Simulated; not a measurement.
# Timings for CHClSi: PBE, CCSDT(Q) and more

CHClSi has 4 atoms, and is taken here with a charge of +1 and with spin multiplicity 4, which need not be its ground state. A run at the CCSDT(Q)/cc-pVDZ level (55 basis functions) needed 16 s, on one NVIDIA H100 GPU and 2 threads of an AMD EPYC 7R13 (Zen 3).

Neighbour distances: Si–Cl 2.04 Å, Si–C 1.81 Å, Si–H 1.49 Å. Single points, computed with an electronic-structure code. Settings: cc-pVDZ (55 functions); unrestricted.

| Method | Energy (hartree) | Correlation energy (hartree) | Wall time | Hardware | Notes |
| --- | --- | --- | --- | --- | --- |
| PBE | −787.51245 | – | 1.1 s | 1 thread, AMD EPYC 7R13 (Zen 3) |  |
| r²SCAN | −787.83014 | – | 2.6 s | 1 thread, AMD EPYC 7R13 (Zen 3) | also forces |
| HF | −786.48193 | – | 0.51 s | 1 thread, AMD EPYC 7R13 (Zen 3) |  |
| B3LYP | −787.92957 | – | 1.5 s | 1 thread, AMD EPYC 7R13 (Zen 3) |  |
| PBE0 | −787.58161 | – | 1.8 s | 1 thread, AMD EPYC 7R13 (Zen 3) | also forces |
| ωB97M-V | −787.84447 | – | 6.0 s | 1 thread, AMD EPYC 7R13 (Zen 3) | also forces |
| B2PLYP | −787.59006 | – | 1.8 s | 1 thread, AMD EPYC 7R13 (Zen 3) | 11 frozen orbitals |
| RPA@PBE | −786.93371 | −0.49184 | 1.4 s | 1 thread, AMD EPYC 7R13 (Zen 3) | 11 frozen orbitals |
| CCSD(T) | −786.78871 | −0.30678 | 5.5 s | 1 thread, AMD EPYC 7R13 (Zen 3) | 11 frozen orbitals; also forces |
| CCSDT(Q) | −786.79101 | −0.30908 | 16 s | 1 × NVIDIA H100 + 2 threads, AMD EPYC 7R13 (Zen 3) | 11 frozen orbitals |

No ratio to PBE is drawn for the higher levels, because of different hardware or settings or searches for a lower state. CCSDT(Q) lies 2.30 millihartree below CCSD(T).

The CCSDT(Q) run was launched with `dft run in.yaml --threads 2 --pin off --events-out ev --progress --plain --max-ram 24576MiB --backend cuda --devices 0, --max-vram 18GiB`.

Times are wall-clock times, each measured once on a host shared with other jobs, which makes it rough. Other jobs may have used the GPU too. The program was a development build of December 2026, and later builds may differ in speed. Unless noted, its times include a search for a lower state from other starts. The results hold for the settings shown, and need not be converged.
